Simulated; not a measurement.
# How long does CCSD(T) take for C4H6N2Si?

C4H6N2Si (SMILES [SiH3]c1ncccn1) has 13 atoms, and is taken here as neutral and with spin multiplicity 1. A run at the CCSD(T)/def2-SVP level (132 basis functions) needed 26 s, on 2 threads of an Intel Xeon Platinum 8259CL (Cascade Lake).

Neighbour distances include: Si–C 1.90 Å, C–N 1.33 to 1.34 Å, C–C 1.40 Å, Si–H 1.49 Å. Single points, run with an electronic-structure code. Each one ran with 2 threads of an Intel Xeon Platinum 8259CL (Cascade Lake).
- MP2 (def2-TZVPP, 312 functions; 11 frozen orbitals): 16 s; energy −554.02434 hartree, correlation energy −1.13646 hartree
- CCSD(T) (def2-SVP, 132 functions; 11 frozen orbitals): 26 s; energy −553.50727 hartree, correlation energy −1.01727 hartree

No ratio is drawn from the two times, since the runs differ in settings.

Another geometry was used too. Neighbour distances include: Si–C 1.89 Å, C–N 1.32 to 1.33 Å, C–C 1.39 Å, Si–H 1.46 Å. Single point, computed with an electronic-structure code. Settings: def2-SVP (132 functions); no search from other starts. r²SCAN-D4 took 2.7 s on 2 threads of an Intel Xeon Platinum 8259CL (Cascade Lake). Result: energy −554.54359 hartree, HOMO–LUMO gap 3.94 eV.

The CCSD(T)/def2-SVP run was launched with `dft run input.yaml --threads 2 --pin off --max-ram 5220MiB --events-out events.jsonl --progress --plain --runs-dir runs`.

Times are wall-clock times, each measured once on a host shared with other jobs, which makes it rough. The program was a development build of December 2026, and later builds may differ in speed. Unless noted, its times include a search for a lower state from other starts. The results hold for the settings shown, and need not be converged.
